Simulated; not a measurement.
# Timings for SiNH2: PBE, CCSDT(Q) and more

SiNH2 has 4 atoms, and is taken here with a charge of +1 and with spin multiplicity 1. A run at the CCSDT(Q)/cc-pVTZ level (92 basis functions) took 16 s, on one NVIDIA H100 GPU and 2 threads of an AMD EPYC 7R13 (Zen 3). Every run below took under a minute.

Neighbour distances: Si–N 1.64 Å, Si–H 1.48 Å. Single points, run with an electronic-structure code.

| Method | Basis | Energy (hartree) | Correlation energy (hartree) | Wall time | Hardware | Notes |
| --- | --- | --- | --- | --- | --- | --- |
| PBE | cc-pVTZ (92 functions) | −344.75867 | – | 12 s | 1 thread, AMD EPYC 7R13 (Zen 3) | unrestricted |
| r²SCAN | cc-pVTZ (92 functions) | −344.92158 | – | 26 s | 1 thread, AMD EPYC 7R13 (Zen 3) | unrestricted |
| HF | cc-pVTZ (92 functions) | −344.15616 | – | 4.4 s | 1 thread, AMD EPYC 7R13 (Zen 3) | unrestricted |
| B3LYP | cc-pVTZ (92 functions) | −345.00132 | – | 7.0 s | 1 thread, AMD EPYC 7R13 (Zen 3) | unrestricted |
| PBE0 | cc-pVTZ (92 functions) | −344.78792 | – | 7.0 s | 1 thread, AMD EPYC 7R13 (Zen 3) | unrestricted |
| ωB97M-V | cc-pVTZ (92 functions) | −344.93194 | – | 24 s | 1 thread, AMD EPYC 7R13 (Zen 3) | unrestricted |
| B2PLYP | cc-pVTZ (92 functions) | −344.81426 | – | 13 s | 1 thread, AMD EPYC 7R13 (Zen 3) | 6 frozen orbitals; unrestricted |
| RPA@PBE | cc-pVTZ (92 functions) | −344.57994 | −0.47084 | 16 s | 1 thread, AMD EPYC 7R13 (Zen 3) | 6 frozen orbitals; unrestricted |
| CCSD(T) | cc-pVTZ (92 functions) | −344.40960 | −0.29803 | 3.4 s | 1 thread, AMD EPYC 7R13 (Zen 3) | 6 frozen orbitals |
| CCSD(T) | def2-QZVPP (187 functions) | −344.43704 | −0.31387 | 7.0 s | 1 × NVIDIA H100 + 2 threads, AMD EPYC 7R13 (Zen 3) | 6 frozen orbitals |
| CCSDT | cc-pVDZ (42 functions) | −344.32838 | −0.25081 | 32 s | 1 thread, Arm Neoverse V1 | 6 frozen orbitals; also forces |
| CCSDT(Q) | cc-pVTZ (92 functions) | −344.41327 | −0.30170 | 16 s | 1 × NVIDIA H100 + 2 threads, AMD EPYC 7R13 (Zen 3) | 6 frozen orbitals |

No ratio to PBE/cc-pVTZ is drawn for the higher levels, because of different hardware or settings or searches for a lower state. ⟨S²⟩ of the unrestricted determinant reaches 0.98, against 0.00 for a pure spin state. CCSDT(Q)/cc-pVTZ lies 3.67 millihartree below CCSD(T)/cc-pVTZ. The T1 diagnostic reaches 0.047, so coupled cluster is less dependable here than usual.

The CCSDT(Q)/cc-pVTZ run was launched with `dft run in.yaml --threads 2 --pin off --events-out ev --progress --plain --max-ram 16896MiB --backend cuda --devices 0, --max-vram 18GiB`.

Each time is the wall time of a single run on a shared host, where other jobs can slow it. Other jobs may have used the GPU too. The program was a development build of December 2026, and later builds may differ in speed. Unless noted, its times include a search for a lower state from other starts. Results belong to these settings; their convergence is not shown here.
